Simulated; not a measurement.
# B12: results and run times by method

B12 has 12 atoms, and is taken here with a charge of +1 and with spin multiplicity 2. A run at the PBE0-D4/def2-TZVP level (372 basis functions) took 86 s, on 4 threads of an Arm Neoverse V2. Every run below took under five minutes.

Neighbour distances: B–B 1.53 to 2.05 Å. Single points, computed with an electronic-structure code. Settings: def2-TZVP (372 functions); unrestricted; no search from other starts. Each one ran with 4 threads of an Arm Neoverse V2.
- PBE-D4 (started from an earlier run): 10 s; energy −297.26471 hartree
- r²SCAN-D4 (started from an earlier run): 22 s; energy −297.52342 hartree
- PBE0-D4: 86 s; energy −297.29277 hartree

No ratio to PBE-D4 is drawn for r²SCAN-D4 or PBE0-D4, because of different settings or a start from an earlier run.

The PBE0-D4 run was launched with `dft run in.yaml --threads 4 --pin off --events-out ev --progress --plain --max-ram 6963MiB`.

Each time is the wall time of a single run on a host shared with other jobs, which makes it rough. The times of the program are those of a development build of December 2026. Results belong to these settings; their convergence is not shown here.
